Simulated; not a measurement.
How long does CCSD(T) take for C5H9BrO?

C5H9BrO (SMILES COC1CC(Br)C1) has 16 atoms, and is taken here as neutral and with spin multiplicity 1. A run at the CCSD(T)/def2-SVP level (161 basis functions) needed 3.2 min, on 2 threads of an Intel Xeon at 2.5 GHz (Skylake/Cascade Lake). Every run below took under five minutes.

Neighbour distances: C–Br 1.97 Å, C–O 1.40 to 1.41 Å, C–C 1.54 to 1.56 Å, C–H 1.10 to 1.12 Å. Single points, computed with an electronic-structure code. Each run used 2 threads of an Intel Xeon at 2.5 GHz (Skylake/Cascade Lake).

Method   Basis                       Energy (hartree)  Correlation energy (hartree)  Wall time  Notes
MP2      def2-TZVPP (360 functions)  −2843.27827       −1.36327                      53 s       15 frozen orbitals
CCSD(T)  def2-SVP (161 functions)    −2842.50600       −1.20970                      3.2 min    15 frozen orbitals

No ratio is drawn from the two times, since the runs differ in settings.

Another geometry was used too. Neighbour distances: C–Br 1.95 Å, C–O 1.40 to 1.41 Å, C–C 1.53 to 1.55 Å, C–H 1.09 to 1.10 Å. Single point, computed with an electronic-structure code. Settings: def2-SVP (161 functions); no search from other starts. r²SCAN-D4 took 11 s on 2 threads of an Intel Xeon at 2.5 GHz (Skylake/Cascade Lake). Result: energy −2844.61140 hartree, HOMO–LUMO gap 5.52 eV.

The CCSD(T)/def2-SVP run was launched with:
    dft run input.yaml --threads 2 --pin off --max-ram 5220MiB --events-out events.jsonl --progress --plain --runs-dir runs

Each time is the wall time of a single run on a host shared with other jobs, which makes it rough. The times of the program are those of a development build of December 2026. Unless noted, its times include a search for a lower state from other starts. Results belong to these settings; their convergence is not shown here.
